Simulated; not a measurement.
# Timings for W2O5: PBE, RPA@PBE and more

W2O5 has 7 atoms, and is taken here with a charge of −1 and with spin multiplicity 2. A run at the RPA@PBE/def2-TZVPD level (286 basis functions) took 28 s, on 4 threads of an Arm Neoverse V2, building on an earlier run.

Neighbour distances: W–W 2.77 Å, W–O 1.73 to 2.04 Å, O–O 1.47 Å. Single points, computed with an electronic-structure code. Settings: def2-TZVPD (286 functions); unrestricted; no search from other starts; core potential; started from an earlier run. Each one ran with 4 threads of an Arm Neoverse V2.

| Method | Energy (hartree) | Correlation energy (hartree) | Wall time | Notes |
| --- | --- | --- | --- | --- |
| PBE-D4 | −510.40851 | – | 13 s | also forces |
| r²SCAN-D4 | −510.57168 | – | 56 s |  |
| HSE06-D4 | −510.21704 | – | 23 s |  |
| PBE0-D4 | −510.23331 | – | 22 s |  |
| ωB97M-V | −510.36386 | – | 2.6 min |  |
| PBE-QIDH | −509.91736 | – | 30 s | 5 frozen orbitals |
| MP2 | −509.35114 | −2.00410 | 19 s | 5 frozen orbitals |
| RPA@PBE | −510.05662 | −2.89071 | 28 s | 5 frozen orbitals |

No ratio to PBE-D4 is drawn for the higher levels, since the runs differ in settings. ⟨S²⟩ of the unrestricted determinant reaches 2.10, against 0.75 for a pure spin state.

The RPA@PBE run was launched with `dft run in.yaml --threads 4 --pin off --events-out ev --progress --plain --max-ram 4787MiB`.

Times are wall-clock times, each measured once on a host shared with other jobs, which makes it rough. The program was a development build of December 2026, and later builds may differ in speed. The results hold for the settings shown, and need not be converged.
